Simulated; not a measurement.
# NaScTe2: results and run times by method

The system is a crystal of composition NaScTe2. A run at the G₀W₀@PBE level (4 atoms, 4×4×4 k mesh) needed 19 min, on 2 threads of an Intel Xeon 6975P-C (Granite Rapids).

Cell: 4 atoms, space group R-3m, edges of 7.854 Å, angles of 31.3°, 28.99 Å³ per atom. Single points, computed with an electronic-structure code. Settings: no spin polarisation.

| Method | Basis | k mesh | Gap (eV) | Pressure (GPa) | Largest force (eV/Å) | Wall time | Hardware | Notes |
| --- | --- | --- | --- | --- | --- | --- | --- | --- |
| PBE | PAW, 420 eV | 8×8×8 | 0.69 | 0.3 | 0.001 | 3.8 s | 2 threads, Intel Xeon 6975P-C (Granite Rapids) | also forces, stress and bands on a path |
| r²SCAN | PAW, 500 eV | 6×6×6 | 1.01 | 0.0 | 0.000 | 4.2 s | 2 threads, Intel Xeon 6975P-C (Granite Rapids) | also forces and stress |
| HSE06 | PAW, 420 eV | 4×4×4 | 1.46 | −0.1 | 0.090 | 78 s | 4 threads, Arm Neoverse V2 | also forces, stress and bands on a path |
| G₀W₀@HSE06 | PAW, 420 eV | 4×4×4 | 2.06 | – | – | 15 min | 2 threads, Intel Xeon 6975P-C (Granite Rapids) | 436 empty bands; screening to 140 eV; contour deformation |
| G₀W₀@LDA | PAW, 420 eV | 4×4×4 | 1.72 | – | – | 5.1 min | 2 threads, Intel Xeon 6975P-C (Granite Rapids) | 436 empty bands; screening to 140 eV; contour deformation |
| G₀W₀@PBE | PAW, 420 eV | 4×4×4 | 1.84 | – | – | 19 min | 2 threads, Intel Xeon 6975P-C (Granite Rapids) | 801 empty bands; screening to 210 eV; contour deformation |

No ratio to PBE is drawn for the higher levels, since the runs differ in hardware or settings. The 2.06 eV of G₀W₀@HSE06 is a quasiparticle gap; its starting point has 1.46 eV.

Starting cell: 4 atoms, space group R-3m, edges of 7.898 Å, angles of 31°, 28.98 Å³ per atom. Relaxations at fixed volume, run with an electronic-structure code. Settings: a 6×6×6 k mesh; no spin polarisation. Each one ran with 4 threads of an Arm Neoverse V2.

| Method | Basis | Gap (eV) | Wall time |
| --- | --- | --- | --- |
| LDA | PAW, 420 eV | 0.61 | 7.0 s |
| r²SCAN | PAW, 500 eV | 1.01 | 21 s |

No ratio is drawn from the two times, since the runs differ in settings.

The G₀W₀@PBE run was launched with `dft run input.yaml --threads 2 --pin off --max-ram 3686MiB --backend cpu --events-out ev --progress --plain --runs-dir out`.

Times are wall-clock times, each measured once on a host shared with other jobs, which makes it rough. The times of the program are those of a development build of December 2026. Gaps are read on the k mesh, which can miss the band edges. The results hold for the settings shown, and need not be converged.
